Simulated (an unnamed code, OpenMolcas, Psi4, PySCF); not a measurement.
# The cost of calculations on SeF

SeF (SMILES F[Se]) has 2 atoms, and is taken here as neutral and with spin multiplicity 2. A run at the CCSD(T)/aug-cc-pVTZ level (105 basis functions) took 62 s in the unnamed code, on 1 thread of an Intel Xeon Platinum 8259CL (Cascade Lake).

Neighbour distances: Se–F 1.74 Å. Single points, computed with the unnamed code. Settings: unrestricted.

| Method | Basis | Energy (hartree) | Correlation energy (hartree) | Wall time | Hardware | Notes |
| --- | --- | --- | --- | --- | --- | --- |
| BLYP | aug-cc-pVTZ (105 functions) | −2501.46993 | – | 13 s | 1 thread, Intel Xeon Platinum 8259CL (Cascade Lake) |  |
| PBE | aug-cc-pVTZ (105 functions) | −2500.97825 | – | 15 s | 1 thread, Intel Xeon Platinum 8259CL (Cascade Lake) |  |
| r²SCAN | aug-cc-pVTZ (105 functions) | −2501.37381 | – | 20 s | 1 thread, Intel Xeon Platinum 8259CL (Cascade Lake) |  |
| HF | aug-cc-pVTZ (105 functions) | −2499.32822 | – | 10 s | 1 thread, Intel Xeon Platinum 8259CL (Cascade Lake) |  |
| B3LYP | aug-cc-pVTZ (105 functions) | −2501.46585 | – | 15 s | 1 thread, Intel Xeon Platinum 8259CL (Cascade Lake) |  |
| PBE0 | aug-cc-pVTZ (105 functions) | −2501.04806 | – | 12 s | 1 thread, Intel Xeon Platinum 8259CL (Cascade Lake) |  |
| ωB97M-V | aug-cc-pVTZ (105 functions) | −2501.27307 | – | 51 s | 1 thread, Intel Xeon Platinum 8259CL (Cascade Lake) |  |
| B2PLYP | aug-cc-pVTZ (105 functions) | −2500.98914 | – | 17 s | 1 thread, Intel Xeon Platinum 8259CL (Cascade Lake) | 10 frozen orbitals |
| MP2 | aug-cc-pVTZ (105 functions) | −2499.78389 | −0.45567 | 18 s | 1 thread, Intel Xeon Platinum 8259CL (Cascade Lake) | 10 frozen orbitals |
| RPA@PBE | aug-cc-pVTZ (105 functions) | −2500.00892 | −0.71796 | 17 s | 1 thread, Intel Xeon Platinum 8259CL (Cascade Lake) | 10 frozen orbitals |
| CCSD(T) | aug-cc-pVTZ (105 functions) | −2499.81188 | −0.48366 | 62 s | 1 thread, Intel Xeon Platinum 8259CL (Cascade Lake) | 10 frozen orbitals |
| CCSDT | STO-3G (23 functions) | −2471.58086 | −0.04987 | 0.52 s | 1 thread, Arm Neoverse V1 | 10 frozen orbitals |
| CCSDT(Q) | STO-3G (23 functions) | −2471.58086 | −0.04987 | 0.74 s | 1 thread, Arm Neoverse V1 | 10 frozen orbitals |
| CCSDTQ | STO-3G (23 functions) | −2471.58086 | −0.04987 | 12 s | 1 thread, Arm Neoverse V1 | 10 frozen orbitals |
| full CI | STO-3G (23 functions) | −2471.58086 | – | 0.26 s | 1 thread, Arm Neoverse V1 | 10 frozen orbitals |

No ratio to PBE/aug-cc-pVTZ is drawn for the higher levels, because of different hardware or settings or searches for a lower state. MP2/aug-cc-pVTZ gives 94 % of the correlation energy of CCSD(T)/aug-cc-pVTZ.

The geometry is the same as above. Single points, run with PySCF 2.14.0. Settings: unrestricted. Hardware for each run: 1 thread of an Arm Neoverse V1.

| Method | Basis | Energy (hartree) | Correlation energy (hartree) | Dipole (D) | Notes |
| --- | --- | --- | --- | --- | --- |
| PBE | aug-cc-pVTZ (105 functions) | −2500.97825 | – | 1.15 |  |
| r²SCAN | aug-cc-pVTZ (105 functions) | −2501.37380 | – | 1.21 |  |
| B3LYP | aug-cc-pVTZ (105 functions) | −2501.46585 | – | 1.37 |  |
| B2PLYP | aug-cc-pVTZ (105 functions) | −2500.98914 | – | – | 10 frozen orbitals |
| CCSD(T) | cc-pVTZ (73 functions) | −2499.79183 | −0.46772 | – | 10 frozen orbitals |

The geometry is the same as above. Single points with forces, run with OpenMolcas 26.06. Settings: aug-cc-pVTZ (105 functions); unrestricted. Each one ran with 1 thread of an Arm Neoverse V1.

| Method | Energy (hartree) | Dipole (D) |
| --- | --- | --- |
| PBE | −2500.97825 | 1.15 |
| r²SCAN | −2501.37366 | 1.21 |
| HF | −2499.32822 | 1.76 |
| B3LYP | −2501.46585 | 1.37 |

The geometry is the same as above. Single points, computed with Psi4 1.11. Settings: aug-cc-pVTZ (105 functions); unrestricted. Each one ran with 1 thread of an AMD EPYC 7R43 (Zen 3).

| Method | Energy (hartree) | Correlation energy (hartree) | Dipole (D) | Notes |
| --- | --- | --- | --- | --- |
| ωB97X-V | −2501.17075 | – | 1.41 |  |
| DSD-PBEP86 | −2500.44894 | – | – | 10 frozen orbitals; density fitting for correlation |
| MP3 | −2499.78648 | −0.45826 | – | 10 frozen orbitals |

No ratio to ωB97X-V is drawn for DSD-PBEP86 or MP3, since the runs differ in settings.

The CCSD(T)/aug-cc-pVTZ run was launched with `dft run input.yaml --threads 1 --pin off --max-ram 3480MiB --events-out events.jsonl --progress --plain --runs-dir runs`.

Each time is the wall time of a single run on a shared host, where other jobs can slow it. The times of the unnamed code are those of a development build of December 2026. Unless noted, its times include a search for a lower state from other starts. The results hold for the settings shown, and need not be converged.
